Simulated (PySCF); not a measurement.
Timings for C6H9N: ωB97X-D and PBE0

C6H9N (SMILES C#CC=CCCN) has 16 atoms, and is taken here as neutral and with spin multiplicity 1. An NMR calculation at the PBE0/pcSseg-1 level (164 basis functions) needed 13 s in PySCF, on 1 thread of an AMD EPYC 7R13 (Zen 3). Every run below took under a minute.

Neighbour distances: C–N 1.45 Å, C–C 1.20 to 1.55 Å, N–H 1.01 to 1.02 Å, C–H 1.05 to 1.09 Å. NMR calculations, computed with PySCF 2.14.0 (with in-house routines). Settings: density fitting. Each run used 1 thread of an AMD EPYC 7R13 (Zen 3).

Method   Basis                         Mean C shielding (ppm)  Mean H shielding (ppm)  HOMO–LUMO gap (eV)  Wall time  Notes
PBE0     pcSseg-1 (164 functions)      96.8                    28.88                   5.91                13 s
ωB97X-D  ANO-RCC-VDZP (143 functions)  105.9                   28.78                   9.63                39 s       continuum solvent, methanol

No cost ratio is given, since the runs differ in settings.

Each time is the wall time of a single run on a shared host, where other jobs can slow it. The results hold for the settings shown, and need not be converged.
